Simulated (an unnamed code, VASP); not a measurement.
The cost of calculations on NaCl

The system is a periodic cell of composition NaCl. A run at the HSE06 level (64 atoms, 1×1×1 shifted k mesh) took 6.9 min in the unnamed code, on 7 threads of an Arm Neoverse V2.

Cell: 64 atoms, space group Fm-3m, edges of 11.200 Å, angles of 90°, 21.95 Å³ per atom. Single points with forces, populations and analysis of states, run with the unnamed code. Settings: no spin polarisation.

Method  Basis        k mesh         Gap (eV)  Wall time  Hardware                                            Notes
PBEsol  PAW, 420 eV  1×1×1 shifted  5.57      37 s       7 threads, Arm Neoverse V2                          symmetry off; also stress
r²SCAN  PAW, 500 eV  1×1×1 shifted  6.53      84 s       7 threads, Arm Neoverse V2                          symmetry off
HSE06   PAW, 420 eV  1×1×1 shifted  7.13      6.9 min    7 threads, Arm Neoverse V2                          symmetry off
HSE06   PAW, 420 eV  1×1×1          6.58      34 s       1 × NVIDIA H100 + 4 threads, AMD EPYC 7R13 (Zen 3)

No ratio to PBEsol is drawn for r²SCAN, HSE06 (CPU) or HSE06 (GPU), since the runs differ in hardware or settings. From PBEsol to HSE06 (CPU) the gap goes from 5.57 to 7.13 eV.

The cell is the same as above. Single points with fields on a grid, computed with VASP 6.6.1. Settings: no spin polarisation.

Method  Basis                    k mesh         Gap (eV)  Pressure (GPa)  Hardware                      Notes
PBEsol  PAW (Cl, Na_pv), 500 eV  1×1×1 shifted  5.57      0.0             1 MPI rank, Intel Xeon        symmetry off
r²SCAN  PAW (Cl, Na_pv), 550 eV  1×1×1          6.01      −0.2            1 MPI rank, Intel Xeon
HSE06   PAW (Cl, Na_pv), 400 eV  1×1×1          6.57      0.6             1 MPI rank, AMD EPYC (Zen 5)  PRECFOCK = Fast

The HSE06 (unnamed code, CPU) run was launched with:
    dft run in.yaml --threads 7 --pin off --max-ram 13300MiB --runs-dir r --events-out ev --progress --plain

Each time is the wall time of a single run on a shared host, where other jobs can slow it. Other jobs may have used the GPU too. The unnamed code was a development build of December 2026, and later builds may differ in speed. Gaps are read on the k mesh, which can miss the band edges. Results belong to these settings; their convergence is not shown here.
